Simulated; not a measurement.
The cost of calculations on CHB3

CHB3 (SMILES B#CB=B) has 5 atoms, and is taken here as neutral and with spin multiplicity 1. A run at the r²SCAN-D4/def2-SVP level (61 basis functions) needed 2.9 s, on 1 thread of an Intel Xeon at 2.5 GHz (Skylake/Cascade Lake). Every run below took under ten seconds.

Neighbour distances: B–C 1.37 to 1.40 Å, B–B 1.50 Å, B–H 1.16 Å. Single points, run with an electronic-structure code. Hardware for each run: 1 thread of an Intel Xeon at 2.5 GHz (Skylake/Cascade Lake).

Method     Basis                    Energy (hartree)  Wall time  Notes
r²SCAN-D4  def2-SVP (61 functions)  −112.80212        2.9 s      no search from other starts
HF         STO-3G (21 functions)    −110.68692        1.7 s

No ratio is drawn from the two times, since the runs differ in settings.

The r²SCAN-D4/def2-SVP run was launched with:
    dft run input.yaml --threads 1 --pin off --max-ram 2610MiB --events-out events.jsonl --progress --plain --runs-dir runs

Times are wall-clock times, each measured once on a shared host, where other jobs can slow it. The times of the program are those of a development build of December 2026. Unless noted, its times include a search for a lower state from other starts. The results hold for the settings shown, and need not be converged.
